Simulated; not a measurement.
# OsN: results and run times by method

The system is a crystal of composition OsN. A run at the r²SCAN level (4 atoms, 12×12×8 k mesh) finished in 28 s, on 2 threads of an Arm Neoverse V2. Every run below took under a minute.

Cell: 4 atoms, space group P6_3/mmc, edges of 2.788, 2.788 and 5.958 Å, angles of 90°, 90° and 120°, 10.03 Å³ per atom. Single points with forces and stress, computed with an electronic-structure code. Settings: a 12×12×8 k mesh. Hardware for each run: 2 threads of an Arm Neoverse V2.
- PBE (plane waves to 420 eV with PAW; no spin polarisation): 1.9 s; no gap, pressure 0.0 GPa
- r²SCAN (plane waves to 500 eV with PAW; spin-polarised; also populations and fields on a grid): 28 s; no gap, pressure −7.0 GPa, net moment 0.31 μB

No ratio is drawn from the two times, since the runs differ in settings.

The r²SCAN run was launched with `dft run input.yaml --threads 2 --pin off --max-ram 2662MiB --backend cpu --events-out ev --progress --plain --runs-dir out`.

Times are wall-clock times, each measured once on a shared host, where other jobs can slow it. The times of the program are those of a development build of December 2026. With spin, its times can include a search for a lower state. The results hold for the settings shown, and need not be converged.
